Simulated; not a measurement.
What HF and r²SCAN cost for SnGeSiH6

SnGeSiH6 (SMILES [SiH2]=[GeH][SnH3]) has 9 atoms, and is taken here as neutral and with spin multiplicity 1. A run at the r²SCAN-D4/def2-SVP level (106 basis functions) finished in 2.4 s, on 2 threads of an AMD EPYC 7R43 (Zen 3). Every run below took under ten seconds.

Neighbour distances include: Sn–Ge 2.69 Å, Ge–Si 2.37 Å, Sn–H 1.70 to 1.71 Å, Ge–H 1.62 Å. Single points, computed with an electronic-structure code. Hardware for each run: 2 threads of an AMD EPYC 7R43 (Zen 3).

Method     Basis                     Energy (hartree)  HOMO–LUMO gap (eV)  Wall time  Notes
r²SCAN-D4  def2-SVP (106 functions)  −2583.99480       1.53                2.4 s      no search from other starts; core potential
HF         STO-3G (60 functions)     −8304.04031       –                   1.0 s

No ratio is drawn from the two times, since the runs differ in settings.

The r²SCAN-D4/def2-SVP run was launched with:
    dft run input.yaml --threads 2 --pin off --max-ram 4350MiB --events-out events.jsonl --progress --plain --runs-dir runs

Times are wall-clock times, each measured once on a host shared with other jobs, which makes it rough. The program was a development build of December 2026, and later builds may differ in speed. Unless noted, its times include a search for a lower state from other starts. The results hold for the settings shown, and need not be converged.
